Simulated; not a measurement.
# GaAlO at 11 levels of theory: results, times and hardware

GaAlO has 3 atoms, and is taken here as neutral and with spin multiplicity 5, which need not be its ground state. A run at the CCSDT(Q)/cc-pVTZ level (107 basis functions) needed 56 s, on one NVIDIA H100 GPU and 2 threads of an AMD EPYC 7R13 (Zen 3). Every run below took under a minute.

Neighbour distances: Ga–O 1.80 Å, Al–O 1.70 Å. Single points, run with an electronic-structure code.

| Method | Basis | Energy (hartree) | Correlation energy (hartree) | Wall time | Hardware | Notes |
| --- | --- | --- | --- | --- | --- | --- |
| PBE | cc-pVTZ (107 functions) | −2241.91838 | – | 17 s | 1 × NVIDIA H100 + 2 threads, AMD EPYC 7R13 (Zen 3) | unrestricted |
| r²SCAN | cc-pVTZ (107 functions) | −2242.35813 | – | 9.5 s | 1 × NVIDIA H100 + 2 threads, AMD EPYC 7R13 (Zen 3) | unrestricted |
| HF | cc-pVTZ (107 functions) | −2240.01502 | – | 16 s | 1 thread, AMD EPYC 7R13 (Zen 3) | unrestricted |
| B3LYP | cc-pVTZ (107 functions) | −2242.47918 | – | 14 s | 1 × NVIDIA H100 + 2 threads, AMD EPYC 7R13 (Zen 3) | unrestricted |
| PBE0 | cc-pVTZ (107 functions) | −2241.97094 | – | 6.0 s | 1 × NVIDIA H100 + 2 threads, AMD EPYC 7R13 (Zen 3) | unrestricted |
| ωB97M-V | cc-pVTZ (107 functions) | −2242.26385 | – | 11 s | 1 × NVIDIA H100 + 2 threads, AMD EPYC 7R13 (Zen 3) | unrestricted |
| B2PLYP | cc-pVTZ (107 functions) | −2241.84326 | – | 15 s | 1 × NVIDIA H100 + 2 threads, AMD EPYC 7R13 (Zen 3) | 20 frozen orbitals; unrestricted |
| MP2 | cc-pVDZ (59 functions) | −2255.61076 | −0.23509 | 13 s | 1 thread, Arm Neoverse V2 | 20 frozen orbitals; restricted open-shell; scalar-relativistic |
| RPA@PBE | cc-pVTZ (107 functions) | −2240.48676 | −0.56079 | 7.0 s | 1 × NVIDIA H100 + 2 threads, AMD EPYC 7R13 (Zen 3) | 20 frozen orbitals; unrestricted |
| CCSD(T) | cc-pVTZ (107 functions) | −2240.32952 | −0.31449 | 18 s | 1 × NVIDIA H100 + 2 threads, AMD EPYC 7R13 (Zen 3) | 20 frozen orbitals; unrestricted |
| CCSDT(Q) | cc-pVTZ (107 functions) | −2240.33288 | −0.31785 | 56 s | 1 × NVIDIA H100 + 2 threads, AMD EPYC 7R13 (Zen 3) | 20 frozen orbitals; unrestricted |

No ratio to PBE/cc-pVTZ is drawn for the higher levels, because of different hardware or settings or searches for a lower state. CCSDT(Q)/cc-pVTZ lies 3.36 millihartree below CCSD(T)/cc-pVTZ. The T1 diagnostic reaches 0.054, so coupled cluster is less dependable here than usual.

The CCSDT(Q)/cc-pVTZ run was launched with `dft run in.yaml --threads 2 --pin off --events-out ev --progress --plain --max-ram 24576MiB --backend cuda --devices 0, --max-vram 18GiB`.

Each time is the wall time of a single run on a host shared with other jobs, which makes it rough. Other jobs may have used the GPU too. The times of the program are those of a development build of December 2026. Unless noted, its times include a search for a lower state from other starts. Results belong to these settings; their convergence is not shown here.
